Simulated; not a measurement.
# What PBE and PBE0 cost for CrBr5

CrBr5 has 6 atoms, and is taken here with a charge of −1 and with spin multiplicity 3, which need not be its ground state. A run at the PBE0-D4/def2-SVP level (191 basis functions) finished in 33 s, on 4 threads of an Arm Neoverse V1. Every run below took under a minute.

Neighbour distances: Br–Br 2.88 Å, Cr–Br 2.29 to 2.62 Å. Single points, computed with an electronic-structure code. Settings: def2-SVP (191 functions); unrestricted; no search from other starts. Hardware for each run: 4 threads of an Arm Neoverse V1.

| Method | Energy (hartree) | Wall time | Notes |
| --- | --- | --- | --- |
| LDA | −13893.83131 | 5.5 s | started from an earlier run |
| PBE-D4 | −13911.71557 | 9.0 s | started from an earlier run |
| PBE0-D4 | −13912.15078 | 33 s |  |

No ratio to PBE-D4 is drawn for PBE0-D4, since the runs differ in settings. ⟨S²⟩ of the unrestricted determinant reaches 3.03, against 2.00 for a pure spin state.

The PBE0-D4 run was launched with `dft run in.yaml --threads 4 --pin off --events-out ev --progress --plain --max-ram 4787MiB`.

Each time is the wall time of a single run on a host shared with other jobs, which makes it rough. The times of the program are those of a development build of December 2026. Results belong to these settings; their convergence is not shown here.
